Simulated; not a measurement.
# What HF and r²SCAN cost for C3H4Li

C3H4Li has 8 atoms, and is taken here as neutral and with spin multiplicity 2. A run at the r²SCAN-D4/def2-SVP level (71 basis functions) needed 6.9 s, on 1 thread of an Intel Xeon at 2.5 GHz (Skylake/Cascade Lake). Every run below took under ten seconds.

Neighbour distances: C–C 1.45 to 1.50 Å, Li–C 2.01 to 2.50 Å, C–H 1.09 Å. Single points, run with an electronic-structure code. Settings: unrestricted. Each one ran with 1 thread of an Intel Xeon at 2.5 GHz (Skylake/Cascade Lake).

| Method | Basis | Energy (hartree) | Wall time | Notes |
| --- | --- | --- | --- | --- |
| r²SCAN-D4 | def2-SVP (71 functions) | −123.95314 | 6.9 s | no search from other starts |
| HF | STO-3G (24 functions) | −121.72370 | 1.4 s |  |

No cost ratio is given, since the runs differ in settings.

The r²SCAN-D4/def2-SVP run was launched with `dft run input.yaml --threads 1 --pin off --max-ram 2610MiB --events-out events.jsonl --progress --plain --runs-dir runs`.

Times are wall-clock times, each measured once on a host shared with other jobs, which makes it rough. The times of the program are those of a development build of December 2026. Unless noted, its times include a search for a lower state from other starts. The results hold for the settings shown, and need not be converged.
